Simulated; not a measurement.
# Timings for Al2Cl2F4: HF and r²SCAN

Al2Cl2F4 has 8 atoms, and is taken here as neutral and with spin multiplicity 1. A run at the r²SCAN-D4/def2-SVP level (128 basis functions) finished in 2.9 s, on 2 threads of an Arm Neoverse V1. Every run below took under ten seconds.

Neighbour distances: Al–Cl 2.02 to 2.30 Å, Al–F 1.63 to 1.65 Å. Single points, computed with an electronic-structure code. Hardware for each run: 2 threads of an Arm Neoverse V1.

| Method | Basis | Energy (hartree) | HOMO–LUMO gap (eV) | Wall time | Notes |
| --- | --- | --- | --- | --- | --- |
| r²SCAN-D4 | def2-SVP (128 functions) | −1804.03122 | 5.50 | 2.9 s | no search from other starts |
| HF | STO-3G (56 functions) | −1779.70941 | – | 0.38 s |  |

No ratio is drawn from the two times, since the runs differ in settings.

The r²SCAN-D4/def2-SVP run was launched with `dft run input.yaml --threads 2 --pin off --max-ram 6090MiB --events-out events.jsonl --progress --plain --runs-dir runs`.

Each time is the wall time of a single run on a shared host, where other jobs can slow it. The times of the program are those of a development build of December 2026. Unless noted, its times include a search for a lower state from other starts. Results belong to these settings; their convergence is not shown here.
